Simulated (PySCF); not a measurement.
# How long does PBE0 take for C5H5As?

C5H5As (SMILES C#CC([AsH2])C#C) has 11 atoms, and is taken here as neutral and with spin multiplicity 1. A TDDFT calculation at the PBE0/def2-SVPD level (178 basis functions) needed 21 s in PySCF, on 1 thread of an Intel Xeon Platinum 8488C (Sapphire Rapids).

Neighbour distances: C–As 1.94 Å, C–C 1.18 to 1.49 Å, As–H 1.67 to 1.70 Å, C–H 1.03 to 1.18 Å. TDDFT calculation with polarisability, computed with PySCF 2.14.0 (with in-house routines). Settings: def2-SVPD (178 functions); density fitting. CAM-B3LYP (5 singlets and 2 triplets) took 26 s on 1 thread of an Arm Neoverse V1. Result: lowest singlet excitation 5.71 eV, HOMO–LUMO gap 8.94 eV.

Another geometry was used too. Neighbour distances: C–As 2.03 Å, C–C 1.20 to 1.45 Å, As–H 1.50 to 1.51 Å, C–H 1.05 to 1.10 Å. TDDFT calculation with polarisability, computed with PySCF 2.14.0 (with in-house routines). Settings: def2-SVPD (178 functions); density fitting. PBE0 (6 singlets and 2 triplets) took 21 s on 1 thread of an Intel Xeon Platinum 8488C (Sapphire Rapids). Result: lowest singlet excitation 5.71 eV, HOMO–LUMO gap 6.68 eV.

Each time is the wall time of a single run on a host shared with other jobs, which makes it rough. The results hold for the settings shown, and need not be converged.
